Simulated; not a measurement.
C3H6GeOSi: results and run times by method

C3H6GeOSi (SMILES C#[C][GeH2][SiH2]C=O) has 12 atoms, and is taken here as neutral and with spin multiplicity 1. A run at the CCSD(T)/def2-SVP level (136 basis functions) finished in 30 s, on 2 threads of an Intel Xeon Platinum 8259CL (Cascade Lake).

Neighbour distances include: Ge–Si 2.39 Å, Ge–C 1.91 Å, Si–C 1.94 Å, C–O 1.21 Å. Single points, run with an electronic-structure code. Hardware for each run: 2 threads of an Intel Xeon Platinum 8259CL (Cascade Lake).

Method   Basis                       Energy (hartree)  Correlation energy (hartree)  Wall time  Notes
MP2      def2-TZVPP (298 functions)  −2557.32408       −1.06294                      15 s       18 frozen orbitals
CCSD(T)  def2-SVP (136 functions)    −2556.63330       −0.96390                      30 s       18 frozen orbitals

No cost ratio is given, since the runs differ in settings.

Another geometry was used too. Neighbour distances include: Ge–Si 2.34 Å, Ge–C 1.90 Å, Si–C 1.92 Å, C–O 1.21 Å. Single point, computed with an electronic-structure code. Settings: def2-SVP (136 functions); no search from other starts. r²SCAN-D4 took 3.3 s on 2 threads of an Intel Xeon Platinum 8259CL (Cascade Lake). Result: energy −2558.90552 hartree, HOMO–LUMO gap 3.41 eV.

The CCSD(T)/def2-SVP run was launched with:
    dft run input.yaml --threads 2 --pin off --max-ram 5220MiB --events-out events.jsonl --progress --plain --runs-dir runs

Each time is the wall time of a single run on a shared host, where other jobs can slow it. The program was a development build of December 2026, and later builds may differ in speed. Unless noted, its times include a search for a lower state from other starts. Results belong to these settings; their convergence is not shown here.
